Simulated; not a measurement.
# Ge2H7OF: results and run times by method

Ge2H7OF has 11 atoms, and is taken here as neutral and with spin multiplicity 1. A geometry optimisation at the PBE0/def2-SVP level (127 basis functions) took 33 s, on 4 threads of an Arm Neoverse V1. Every run below took under a minute.

Neighbour distances at the start: Ge–Ge 2.42 Å, Ge–F 1.72 Å, Ge–H 1.54 to 1.55 Å, O–H 0.96 to 0.98 Å. No bond of normal length joins Ge2H5F and H2O, which come within 2.12 Å. Geometry optimisation, run with an electronic-structure code. Settings: def2-SVP (127 functions). PBE0 took 33 s on 4 threads of an Arm Neoverse V1. Result: energy −4331.94661 hartree, dipole 1.29 D.

Neighbour distances at the start: Ge–Ge 2.41 Å, Ge–F 1.76 Å, Ge–H 1.55 to 1.56 Å, O–H 0.98 to 0.99 Å. No bond of normal length joins Ge2H5F and H2O, which come within 1.91 Å. Geometry optimisation, run with an electronic-structure code. Settings: def2-SVP (127 functions). PBE-D4 took 32 s on 4 threads of an Arm Neoverse V2. Result: energy −4331.83688 hartree, dipole 1.64 D.

The PBE0 run was launched with `dft run input.yaml --threads 4 --pin off --max-ram 5120MiB --backend cpu --events-out ev --progress --plain --runs-dir out`.

Times are wall-clock times, each measured once on a shared host, where other jobs can slow it. The program was a development build of December 2026, and later builds may differ in speed. Unless noted, its times include a search for a lower state from other starts. Results belong to these settings; their convergence is not shown here.
